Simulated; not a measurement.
# Timings for CHOSSn: HF and r²SCAN

CHOSSn (SMILES S=[C]1[O][SnH]1) has 5 atoms, and is taken here as neutral and with spin multiplicity 2. A run at the r²SCAN-D4/def2-SVP level (77 basis functions) needed 12 s, on 1 thread of an AMD EPYC (Zen 3).

Neighbour distances include: Sn–O 2.39 Å, Sn–C 2.45 Å, C–S 1.57 Å, C–O 1.21 Å. Single points, computed with an electronic-structure code. Settings: unrestricted. Each one ran with 1 thread of an AMD EPYC (Zen 3).
- r²SCAN-D4 (def2-SVP, 77 functions; no search from other starts; core potential): 12 s; energy −726.17178 hartree
- HF (STO-3G, 47 functions): 15 s; energy −6468.18451 hartree

No cost ratio is given, since the runs differ in settings.

The r²SCAN-D4/def2-SVP run was launched with `dft run input.yaml --threads 1 --pin off --max-ram 2610MiB --events-out events.jsonl --progress --plain --runs-dir runs`.

Each time is the wall time of a single run on a host shared with other jobs, which makes it rough. The times of the program are those of a development build of December 2026. Unless noted, its times include a search for a lower state from other starts. The results hold for the settings shown, and need not be converged.
